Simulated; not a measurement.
# What PBE and CCSD(T) cost for NSO

NSO has 3 atoms, and is taken here with a charge of +1 and with spin multiplicity 5, which need not be its ground state. A run at the CCSD(T)/def2-QZVPP level (184 basis functions) took 23 s, on 4 threads of an Arm Neoverse V2. Every run below took under a minute.

Neighbour distances: S–O 1.67 Å, N–O 1.33 Å. Single points, computed with an electronic-structure code.

| Method | Basis | Energy (hartree) | Correlation energy (hartree) | Wall time | Hardware | Notes |
| --- | --- | --- | --- | --- | --- | --- |
| PBE | cc-pVDZ (46 functions) | −527.29261 | – | 0.75 s | 1 thread, AMD EPYC 7B13 (Zen 3) | unrestricted |
| r²SCAN | cc-pVDZ (46 functions) | −527.50648 | – | 2.0 s | 1 thread, AMD EPYC 7B13 (Zen 3) | unrestricted |
| HF | cc-pVDZ (46 functions) | −526.36096 | – | 0.39 s | 1 thread, AMD EPYC 7B13 (Zen 3) | unrestricted |
| B3LYP | cc-pVDZ (46 functions) | −527.60514 | – | 1.2 s | 1 thread, AMD EPYC 7B13 (Zen 3) | unrestricted |
| HSE06 | cc-pVDZ (46 functions) | −527.30223 | – | 1.3 s | 1 thread, AMD EPYC 7B13 (Zen 3) | unrestricted |
| PBE0 | cc-pVDZ (46 functions) | −527.31454 | – | 1.2 s | 1 thread, AMD EPYC 7B13 (Zen 3) | unrestricted |
| B2PLYP | cc-pVDZ (46 functions) | −527.34896 | – | 1.5 s | 1 thread, AMD EPYC 7B13 (Zen 3) | 7 frozen orbitals; unrestricted |
| MP2 | STO-3G (19 functions) | −520.52142 | −0.08495 | 0.18 s | 1 thread, AMD EPYC 7B13 (Zen 3) | 7 frozen orbitals; restricted open-shell |
| RPA@PBE | cc-pVDZ (46 functions) | −526.94574 | −0.63202 | 1.4 s | 1 thread, AMD EPYC 7B13 (Zen 3) | 7 frozen orbitals; unrestricted |
| CCSD(T) | cc-pVDZ (46 functions) | −526.77713 | −0.41617 | 2.5 s | 1 thread, AMD EPYC 7B13 (Zen 3) | 7 frozen orbitals; unrestricted |
| CCSD(T) | def2-TZVPP (104 functions) | −526.94749 | −0.52657 | 3.8 s | 1 × NVIDIA H100 + 2 threads, AMD EPYC 7R13 (Zen 3) | 7 frozen orbitals; unrestricted |
| CCSD(T) | def2-QZVPP (184 functions) | −527.00107 | −0.56290 | 23 s | 4 threads, Arm Neoverse V2 | 7 frozen orbitals; unrestricted |
| CCSDT(Q) | cc-pVDZ (46 functions) | −526.78012 | −0.41915 | 48 s | 1 thread, AMD EPYC 7B13 (Zen 3) | 7 frozen orbitals; unrestricted |

No ratio to PBE/cc-pVDZ is drawn for the higher levels, because of different hardware or settings or searches for a lower state. CCSDT(Q)/cc-pVDZ lies 2.99 millihartree below CCSD(T)/cc-pVDZ.

The CCSD(T)/def2-QZVPP run was launched with `dft run in.yaml --threads 4 --pin off --events-out ev --progress --plain --max-ram 9574MiB`.

Each time is the wall time of a single run on a shared host, where other jobs can slow it. Other jobs may have used the GPU too. The program was a development build of December 2026, and later builds may differ in speed. Unless noted, its times include a search for a lower state from other starts. Results belong to these settings; their convergence is not shown here.
